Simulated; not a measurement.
What PBE and CCSD(T) cost for GeSi2H5OF

GeSi2H5OF (SMILES F[Si]1([SiH3])[O][GeH2]1) has 10 atoms, and is taken here as neutral and with spin multiplicity 1. A run at the CCSD(T)/def2-TZVPP level (264 basis functions) finished in 4.2 min, on 4 threads of an Arm Neoverse V2.

Neighbour distances include: Ge–Si 2.27 Å, Ge–O 1.91 Å, Si–Si 2.34 Å, Si–F 1.60 Å. Single points, run with an electronic-structure code. Each run used 4 threads of an Arm Neoverse V2.

Method     Basis                       Energy (hartree)  Correlation energy (hartree)  HOMO–LUMO gap (eV)  Dipole (D)  Wall time  Notes
PBE-D4     def2-TZVPP (264 functions)  −2833.45862       –                             3.78                1.88        2.8 s      also forces
r²SCAN-D4  def2-TZVPP (264 functions)  −2834.10724       –                             4.18                1.93        5.5 s      also forces
PBE0-D4    def2-TZVPP (264 functions)  −2833.56438       –                             5.62                –           4.2 s
ωB97M-V    def2-TZVPP (264 functions)  −2834.02831       –                             9.37                2.14        15 s       also forces
ωB97X-V    def2-TZVPP (264 functions)  −2833.89767       –                             9.78                –           10 s
B2PLYP     def2-TZVPP (264 functions)  −2833.52966       –                             –                   –           7.0 s      21 frozen orbitals
MP2        def2-QZVPP (493 functions)  −2831.99463       −1.30521                      –                   –           24 s       21 frozen orbitals
CCSD(T)    def2-TZVPP (264 functions)  −2831.67135       −1.05083                      –                   –           4.2 min    21 frozen orbitals

On like hardware and at like settings, r²SCAN-D4/def2-TZVPP took about 2.0 times as long as PBE-D4/def2-TZVPP, and ωB97M-V/def2-TZVPP about 5.3 times. No ratio to PBE-D4/def2-TZVPP is drawn for the other higher levels, since the runs differ in settings.

The CCSD(T)/def2-TZVPP run was launched with:
    dft run in.yaml --threads 4 --pin off --events-out ev --progress --plain --max-ram 10444MiB

Each time is the wall time of a single run on a host shared with other jobs, which makes it rough. The times of the program are those of a development build of December 2026. Unless noted, its times include a search for a lower state from other starts. Results belong to these settings; their convergence is not shown here.
